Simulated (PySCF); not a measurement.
# What mPW1PW91 and CAM-B3LYP cost for C6H16Si2

C6H16Si2 (SMILES C=C[SiH](C)[SiH](C)CC) has 24 atoms, and is taken here as neutral and with spin multiplicity 1. An NMR calculation at the CAM-B3LYP/6-31G* level (152 basis functions) took 36 s in PySCF, on 1 thread of an Arm Neoverse V1.

Neighbour distances include: Si–Si 2.33 Å, Si–C 1.89 to 1.91 Å, C–C 1.32 to 1.52 Å, Si–H 1.48 Å. NMR calculations, run with PySCF 2.14.0 (with in-house routines). Settings: 6-31G* (152 functions); density fitting. Each one ran with 1 thread of an Arm Neoverse V1.

| Method | Mean C shielding (ppm) | Mean H shielding (ppm) | HOMO–LUMO gap (eV) | Wall time |
| --- | --- | --- | --- | --- |
| CAM-B3LYP | 150.8 | 30.37 | 9.52 | 36 s |
| mPW1PW91 | 151.4 | 30.33 | 7.07 | 26 s |

Each time is the wall time of a single run on a shared host, where other jobs can slow it. Results belong to these settings; their convergence is not shown here.
